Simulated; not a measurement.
# The cost of calculations on SiPNH6

SiPNH6 has 9 atoms, and is taken here with a charge of +1 and with spin multiplicity 2. A run at the MP2/def2-QZVPP level (377 basis functions) took 39 s, on 2 threads of an Arm Neoverse V2. Every run below took under a minute.

Neighbour distances include: Si–P 2.26 Å, Si–N 1.72 Å, P–H 1.42 Å, Si–H 1.49 Å. Single points, computed with an electronic-structure code. Settings: unrestricted. Each one ran with 2 threads of an Arm Neoverse V2.

| Method | Basis | Energy (hartree) | Correlation energy (hartree) | Wall time | Notes |
| --- | --- | --- | --- | --- | --- |
| PBE-D4 | def2-TZVPP (199 functions) | −688.57261 | – | 8.0 s |  |
| r²SCAN-D4 | def2-TZVPP (199 functions) | −688.86365 | – | 15 s |  |
| B3LYP-D4 | def2-TZVPP (199 functions) | −688.99908 | – | 5.5 s |  |
| PBE0-D4 | def2-TZVPP (199 functions) | −688.62755 | – | 6.5 s |  |
| ωB97M-V | def2-TZVPP (199 functions) | −688.85348 | – | 42 s |  |
| B2PLYP | def2-TZVPP (199 functions) | −688.64415 | – | 17 s | 11 frozen orbitals |
| MP2 | def2-TZVPP (199 functions) | −687.84239 | −0.46661 | 6.0 s | 11 frozen orbitals |
| MP2 | def2-QZVPP (377 functions) | −687.89906 | −0.50123 | 39 s | 11 frozen orbitals |

No ratio to PBE-D4/def2-TZVPP is drawn for the higher levels, because of different settings or searches for a lower state.

The MP2/def2-QZVPP run was launched with `dft run in.yaml --threads 2 --pin off --events-out ev --progress --plain --max-ram 4352MiB`.

Times are wall-clock times, each measured once on a host shared with other jobs, which makes it rough. The times of the program are those of a development build of December 2026. Unless noted, its times include a search for a lower state from other starts. Results belong to these settings; their convergence is not shown here.
